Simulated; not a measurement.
# The cost of calculations on C5H9O2P

C5H9O2P (SMILES C=CCP(=O)(O)C=C) has 17 atoms, and is taken here as neutral and with spin multiplicity 1. A run at the CCSD(T)/def2-SVP level (161 basis functions) finished in 84 s, on 2 threads of an Intel Xeon at 2.7 GHz.

Neighbour distances include: P–O 1.51 to 1.66 Å, C–P 1.82 to 1.84 Å, C–C 1.34 to 1.50 Å, O–H 0.98 Å. Single points, computed with an electronic-structure code. Each one ran with 2 threads of an Intel Xeon at 2.7 GHz.

| Method | Basis | Energy (hartree) | Correlation energy (hartree) | Wall time | Notes |
| --- | --- | --- | --- | --- | --- |
| MP2 | def2-TZVPP (385 functions) | −686.67336 | −1.45076 | 35 s | 12 frozen orbitals |
| CCSD(T) | def2-SVP (161 functions) | −685.94547 | −1.27271 | 84 s | 12 frozen orbitals |

No cost ratio is given, since the runs differ in settings.

Another geometry was used too. Neighbour distances include: P–O 1.47 to 1.62 Å, C–P 1.81 to 1.84 Å, C–C 1.32 to 1.49 Å, O–H 0.96 Å. Single point, computed with an electronic-structure code. Settings: def2-SVP (161 functions); no search from other starts. r²SCAN-D4 took 4.8 s on 2 threads of an Intel Xeon at 2.7 GHz. Result: energy −687.16303 hartree.

The CCSD(T)/def2-SVP run was launched with `dft run input.yaml --threads 2 --pin off --max-ram 5220MiB --events-out events.jsonl --progress --plain --runs-dir runs`.

Times are wall-clock times, each measured once on a host shared with other jobs, which makes it rough. The times of the program are those of a development build of December 2026. Unless noted, its times include a search for a lower state from other starts. The results hold for the settings shown, and need not be converged.
